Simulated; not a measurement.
CH4ClGaSi at 2 levels of theory: results, times and hardware

CH4ClGaSi has 8 atoms, and is taken here as neutral and with spin multiplicity 1. A run at the r²SCAN-D4/def2-SVP level (102 basis functions) needed 1.9 s, on 2 threads of an Arm Neoverse V2. Every run below took under ten seconds.

Neighbour distances include: Ga–Cl 2.59 Å, Ga–C 2.34 Å, Si–Cl 2.20 Å, Si–C 1.85 Å. Single points, run with an electronic-structure code. Each run used 2 threads of an Arm Neoverse V2.

Method     Basis                     Energy (hartree)  Wall time  Notes
r²SCAN-D4  def2-SVP (102 functions)  −2714.49104       1.9 s      no search from other starts
HF         STO-3G (45 functions)     −2680.78315       0.80 s

No cost ratio is given, since the runs differ in settings.

The r²SCAN-D4/def2-SVP run was launched with:
    dft run input.yaml --threads 2 --pin off --max-ram 4350MiB --events-out events.jsonl --progress --plain --runs-dir runs

Each time is the wall time of a single run on a shared host, where other jobs can slow it. The times of the program are those of a development build of December 2026. Unless noted, its times include a search for a lower state from other starts. The results hold for the settings shown, and need not be converged.
